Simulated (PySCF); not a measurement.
# How long does B3LYP take for C3H4BF2N?

C3H4BF2N (SMILES [H]N=CC=CB(F)F) has 11 atoms, and is taken here as neutral and with spin multiplicity 1. An NMR calculation at the B3LYP/pcSseg-1 level (139 basis functions) took 11 s in PySCF, on 1 thread of an Arm Neoverse V1.

Neighbour distances include: B–F 1.32 Å, C–N 1.27 Å, C–C 1.35 to 1.47 Å, B–C 1.55 Å. NMR calculations, run with PySCF 2.14.0 (with in-house routines). Settings: pcSseg-1 (139 functions); density fitting. Each run used 1 thread of an Arm Neoverse V1.

| Method | Mean C shielding (ppm) | Mean H shielding (ppm) | HOMO–LUMO gap (eV) | Wall time |
| --- | --- | --- | --- | --- |
| BP86 | 25.1 | 23.44 | 3.11 | 16 s |
| OPBE | 37.1 | 23.34 | 3.16 | 16 s |
| B3LYP | 22.3 | 23.65 | 5.15 | 11 s |
| WP04 | 17.9 | 24.04 | 4.61 | 11 s |
| mPW1PW91 | 27.2 | 23.49 | 5.62 | 10 s |

On like hardware and at like settings, B3LYP took about 0.68 times as long as BP86. A ratio under one can come from fewer iterations or a quieter host.

Each time is the wall time of a single run on a shared host, where other jobs can slow it. The results hold for the settings shown, and need not be converged.
